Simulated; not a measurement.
Timings for ReS2: PBE and r²SCAN

The system is a crystal of composition ReS2. A run at the r²SCAN level (3 atoms, 12×12×12 k mesh) finished in 24 s, on 1 thread of an Arm Neoverse V1. Every run below took under a minute.

Starting cell: 3 atoms, space group R-3m, edges of 5.863 Å, angles of 34.7°, 19.40 Å³ per atom. Relaxation of cell and atoms, computed with an electronic-structure code. Further output: populations. Settings: plane waves to 420 eV with PAW; a 5×5×5 k mesh; spin-polarised. PBE took 36 s on 1 thread of an Arm Neoverse V1. Result: relaxed volume 19.76 Å³/atom, no gap.

Another cell: 3 atoms, space group R-3m, edges of 7.426 Å, angles of 24.1°, 19.99 Å³ per atom. Single point with forces and stress, run with an electronic-structure code. Settings: plane waves to 500 eV with PAW; a 12×12×12 k mesh; no spin polarisation. r²SCAN took 24 s on 1 thread of an Arm Neoverse V1. Result: no gap, pressure −1.9 GPa, largest force 0.340 eV/Å.

The r²SCAN run was launched with:
    dft run input.yaml --threads 1 --pin off --max-ram 2560MiB --backend cpu --events-out ev --progress --plain --runs-dir out

Each time is the wall time of a single run on a shared host, where other jobs can slow it. The program was a development build of December 2026, and later builds may differ in speed. Some runs may not have reached the lowest state. Results belong to these settings; their convergence is not shown here.
